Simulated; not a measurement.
# How long does r²SCAN take for CH2AlClF?

CH2AlClF (SMILES [F][AlH2-][C]Cl) has 6 atoms, and is taken here with a charge of −1 and with spin multiplicity 3, which need not be its ground state. A run at the r²SCAN-D4/def2-SVPD level (110 basis functions) finished in 3.9 s, on 2 threads of an Intel Xeon Platinum 8259CL (Cascade Lake). Every run below took under ten seconds.

Neighbour distances: C–Cl 1.68 Å, Al–F 1.69 Å, Al–C 1.99 Å, Al–H 1.60 Å. Single points, run with an electronic-structure code. Settings: unrestricted. Each run used 2 threads of an Intel Xeon Platinum 8259CL (Cascade Lake).
- r²SCAN-D4 (def2-SVPD, 110 functions; no search from other starts): 3.9 s; energy −841.37607 hartree
- HF (STO-3G, 30 functions): 0.24 s; energy −830.05495 hartree

No ratio is drawn from the two times, since the runs differ in settings.

The r²SCAN-D4/def2-SVPD run was launched with `dft run input.yaml --threads 2 --pin off --max-ram 4350MiB --events-out events.jsonl --progress --plain --runs-dir runs`.

Each time is the wall time of a single run on a host shared with other jobs, which makes it rough. The times of the program are those of a development build of December 2026. Unless noted, its times include a search for a lower state from other starts. Results belong to these settings; their convergence is not shown here.
